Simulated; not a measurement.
# Timings for Li3N2H3: PBEsol and r²SCAN

The system is a crystal of composition Li3N2H3. A relaxation of cell and atoms at the r²SCAN+rVV10 level (8 atoms, 6×6×6 k mesh) took 12 s, on 4 threads of an Arm Neoverse V1. Every run below took under a minute.

Starting cell: 8 atoms, space group R32, edges of 3.977 Å, angles of 70.7°, 6.79 Å³ per atom. Relaxation of cell and atoms, computed with an electronic-structure code. Settings: plane waves to 500 eV with PAW; a 6×6×6 k mesh; no spin polarisation. r²SCAN+rVV10 took 12 s on 4 threads of an Arm Neoverse V1. Result: relaxed volume 6.72 Å³/atom, gap 3.09 eV.

Starting cell: 8 atoms, space group R32, edges of 4.048 Å, angles of 90°, 8.29 Å³ per atom. Relaxation of cell and atoms, computed with an electronic-structure code. Settings: plane waves to 420 eV with PAW; a 6×6×6 k mesh; no spin polarisation. PBEsol took 22 s on 4 threads of an Arm Neoverse V1. Result: relaxed volume 6.79 Å³/atom, gap 2.68 eV.

The r²SCAN+rVV10 run was launched with `dft run input.yaml --threads 4 --pin off --max-ram 4608MiB --backend cpu --events-out ev --progress --plain --runs-dir out`.

Times are wall-clock times, each measured once on a host shared with other jobs, which makes it rough. The program was a development build of December 2026, and later builds may differ in speed. Gaps are read on the k mesh, which can miss the band edges. Results belong to these settings; their convergence is not shown here.
